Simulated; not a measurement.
# Timings for C2H8NaOSi: HF and r²SCAN

C2H8NaOSi has 13 atoms, and is taken here with a charge of +1 and with spin multiplicity 1. A run at the r²SCAN-D4/def2-SVP level (115 basis functions) took 3.3 s, on 2 threads of an Arm Neoverse V1. Every run below took under ten seconds.

Neighbour distances include: Na–Si 3.12 Å, Si–O 1.67 Å, Si–C 1.89 Å, Na–O 2.09 Å. Single points, computed with an electronic-structure code. Each one ran with 2 threads of an Arm Neoverse V1.

| Method | Basis | Energy (hartree) | Wall time | Notes |
| --- | --- | --- | --- | --- |
| r²SCAN-D4 | def2-SVP (115 functions) | −607.48567 | 3.3 s | no search from other starts |
| HF | STO-3G (41 functions) | −598.79525 | 0.20 s |  |

No cost ratio is given, since the runs differ in settings.

The r²SCAN-D4/def2-SVP run was launched with `dft run input.yaml --threads 2 --pin off --max-ram 4350MiB --events-out events.jsonl --progress --plain --runs-dir runs`.

Times are wall-clock times, each measured once on a host shared with other jobs, which makes it rough. The program was a development build of December 2026, and later builds may differ in speed. Unless noted, its times include a search for a lower state from other starts. Results belong to these settings; their convergence is not shown here.
